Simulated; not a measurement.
# How long does PBE0 take for CrP3H9Cl3?

CrP3H9Cl3 has 16 atoms, and is taken here with a charge of +1 and with spin multiplicity 3, which need not be its ground state. A run at the PBE0-D4/def2-TZVP level (321 basis functions) finished in 1.7 min, on 4 threads of an Arm Neoverse V1. Every run below took under five minutes.

Neighbour distances: Cr–Cl 2.30 Å, Cr–P 2.41 Å, P–H 1.42 to 1.44 Å. Single points, computed with an electronic-structure code. Settings: def2-TZVP (321 functions); unrestricted; no search from other starts. Each one ran with 4 threads of an Arm Neoverse V1.
- PBE-D4 (started from an earlier run): 17 s; energy −3453.25515 hartree
- r²SCAN-D4 (started from an earlier run): 41 s; energy −3454.31811 hartree
- PBE0-D4: 1.7 min; energy −3453.43180 hartree

No ratio to PBE-D4 is drawn for r²SCAN-D4 or PBE0-D4, because of different settings or a start from an earlier run. ⟨S²⟩ of the unrestricted determinant reaches 2.34, against 2.00 for a pure spin state.

The PBE0-D4 run was launched with `dft run in.yaml --threads 4 --pin off --events-out ev --progress --plain --max-ram 9574MiB`.

Each time is the wall time of a single run on a shared host, where other jobs can slow it. The times of the program are those of a development build of December 2026. Results belong to these settings; their convergence is not shown here.
